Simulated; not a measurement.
# Timings for C2HSi: PBE, CCSD(T) and more

C2HSi has 4 atoms, and is taken here as neutral and with spin multiplicity 2. A run at the CCSD(T)/def2-TZVPP level (118 basis functions) finished in 22 s, on 2 threads of an Arm Neoverse V1. Every run below took under a minute.

Neighbour distances: Si–C 1.82 to 1.84 Å, C–C 1.26 Å, Si–H 1.51 Å. Single points, computed with an electronic-structure code. Settings: def2-TZVPP (118 functions); unrestricted. Hardware for each run: 2 threads of an Arm Neoverse V1.

| Method | Energy (hartree) | Correlation energy (hartree) | Wall time | Notes |
| --- | --- | --- | --- | --- |
| PBE-D4 | −365.87921 | – | 2.4 s |  |
| r²SCAN-D4 | −366.05004 | – | 5.5 s |  |
| B3LYP-D4 | −366.14778 | – | 2.8 s |  |
| PBE0-D4 | −365.90373 | – | 2.9 s |  |
| ωB97M-V | −366.08022 | – | 8.0 s |  |
| CCSD(T) | −365.50362 | −0.41947 | 22 s | 7 frozen orbitals |

No ratio to PBE-D4 is drawn for the higher levels, because of different settings or searches for a lower state. ⟨S²⟩ of the unrestricted determinant reaches 1.02, against 0.75 for a pure spin state. The T1 diagnostic reaches 0.058, so coupled cluster is less dependable here than usual.

The CCSD(T) run was launched with `dft run in.yaml --threads 2 --pin off --events-out ev --progress --plain --max-ram 4352MiB`.

Times are wall-clock times, each measured once on a host shared with other jobs, which makes it rough. The times of the program are those of a development build of December 2026. Unless noted, its times include a search for a lower state from other starts. The results hold for the settings shown, and need not be converged.
